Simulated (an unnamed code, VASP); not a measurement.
# NiAl35N36: PBEsol and HSE06

The system is a slab of composition NiAl35N36. A run at the HSE06 level (72 atoms, 1×1×1 k mesh) finished in 2.0 min in the unnamed code, on one NVIDIA GB300 GPU and 8 threads of an Arm Neoverse V2.

Cell: 72 atoms, edges of 18.682, 18.682 and 15.000 Å, angles of 90°, 90° and 120°. Single point with forces, populations and analysis of states, run with the unnamed code. Settings: plane waves to 420 eV with PAW; a 1×1×1 k mesh; spin-polarised. HSE06 took 2.0 min on one NVIDIA GB300 GPU and 8 threads of an Arm Neoverse V2. Result: gap 2.30 eV, largest force 0.290 eV/Å, net moment 3.00 μB.

The cell is the same as above. Single point with forces, stress and populations, computed with VASP 6.6.1. Settings: plane waves to 520 eV with PAW (Al, N, Ni); a 1×1×1 k mesh; spin-polarised; PBEsol. Result: largest force 0.507 eV/Å, net moment 3.00 μB.

The forces show that the atoms are well away from equilibrium.

The HSE06 run was launched with `dft run in.yaml --threads 8 --pin off --max-ram 118750MiB --runs-dir r --events-out ev --progress --plain --backend cuda --devices 0,`.

Times are wall-clock times, each measured once on a host shared with other jobs, which makes it rough. Other jobs may have used the GPU too. The unnamed code was a development build of December 2026, and later builds may differ in speed. With spin, its times can include a search for a lower state. Gaps lie between the cell's highest filled and lowest empty level on the k mesh. The results hold for the settings shown, and need not be converged.
